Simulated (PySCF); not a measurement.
# How long does PBE0 take for C6H13N?

C6H13N (SMILES C=CCCNCC) has 20 atoms, and is taken here as neutral and with spin multiplicity 1. A TDDFT calculation at the PBE0/def2-SVPD level (244 basis functions) finished in 86 s in PySCF, on 1 thread of an Arm Neoverse N1. Every run below took under five minutes.

Neighbour distances: C–N 1.45 Å, C–C 1.32 to 1.53 Å, N–H 1.02 Å, C–H 1.08 to 1.11 Å. TDDFT calculations with polarisability, run with PySCF 2.14.0 (with in-house routines). Settings: density fitting. Hardware for each run: 1 thread of an Arm Neoverse N1.
- KT2 (IGLO-II, 232 functions; 1 singlet and 2 triplets; Tamm–Dancoff): 48 s; lowest singlet excitation 4.38 eV, HOMO–LUMO gap 4.34 eV
- PBE0 (def2-SVPD, 244 functions; 6 singlets and 2 triplets): 86 s; lowest singlet excitation 5.55 eV, HOMO–LUMO gap 6.61 eV

No cost ratio is given, since the runs differ in settings.

Each time is the wall time of a single run on a host shared with other jobs, which makes it rough. Results belong to these settings; their convergence is not shown here.
